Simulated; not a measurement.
# The cost of calculations on Ba7Hf8BiO24

The system is a supercell of composition Ba7Hf8BiO24 with a charge of +3 per cell. A run at the HSE06 level (40 atoms, 1×1×1 shifted k mesh) took 24 s, on one NVIDIA GB200 GPU and 8 threads of an Arm Neoverse V2.

Cell: 40 atoms, edges of 8.315 Å, angles of 90°, 14.37 Å³ per atom. Single point with forces, populations and analysis of states, run with an electronic-structure code. Settings: plane waves to 420 eV with PAW; a 1×1×1 shifted k mesh; spin-polarised; symmetry off. HSE06 took 24 s on one NVIDIA GB200 GPU and 8 threads of an Arm Neoverse V2. Result: gap 0.71 eV, largest force 0.391 eV/Å, net moment 2.00 μB.

At one k point in this cell, the results of HSE06 may be off.

Starting cell: 40 atoms, edges of 8.315 Å, angles of 90°, 14.37 Å³ per atom. Its atoms' positions may differ from those above. Relaxation of the atoms, run with an electronic-structure code. Further output: populations. Settings: plane waves to 420 eV with PAW; a 1×1×1 shifted k mesh; no spin polarisation; symmetry off. PBEsol took 11 s on one NVIDIA GB200 GPU and 8 threads of an Arm Neoverse V2. Result: gap 0.02 eV.

The HSE06 run was launched with `dft run in.yaml --threads 8 --pin off --max-ram 118750MiB --runs-dir r --events-out ev --progress --plain --backend cuda --devices 0, --max-vram 170GiB`.

Times are wall-clock times, each measured once on a host shared with other jobs, which makes it rough. Other jobs may have used the GPU too. The program was a development build of December 2026, and later builds may differ in speed. With spin, its times can include a search for a lower state. Gaps lie between the cell's highest filled and lowest empty level on the k mesh. The 1×1×1 mesh is coarse, and a denser one would cost more. Results belong to these settings; their convergence is not shown here.
